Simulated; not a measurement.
# Ge4H4O6: results and run times by method

Ge4H4O6 has 14 atoms, and is taken here with a charge of −1 and with spin multiplicity 2. A run at the PBE0-D4/def2-SVP level (232 basis functions) finished in 24 s, on 4 threads of an Arm Neoverse V2. Every run below took under a minute.

Neighbour distances: Ge–O 1.80 Å, Ge–H 1.53 Å. Single points, computed with an electronic-structure code. Settings: def2-SVP (232 functions); unrestricted; no search from other starts. Each one ran with 4 threads of an Arm Neoverse V2.
- BLYP-D4 (started from an earlier run): 13 s; energy −8760.84988 hartree
- PBE-D4 (started from an earlier run): 13 s; energy −8758.95550 hartree
- PBE0-D4: 24 s; energy −8759.13931 hartree

No ratio to PBE-D4 is drawn for PBE0-D4, since the runs differ in settings. The highest filled level lies above zero in at least one run, where the extra charge is then held only by the finite basis.

The PBE0-D4 run was launched with `dft run in.yaml --threads 4 --pin off --events-out ev --progress --plain --max-ram 6963MiB`.

Times are wall-clock times, each measured once on a host shared with other jobs, which makes it rough. The times of the program are those of a development build of December 2026. The results hold for the settings shown, and need not be converged.
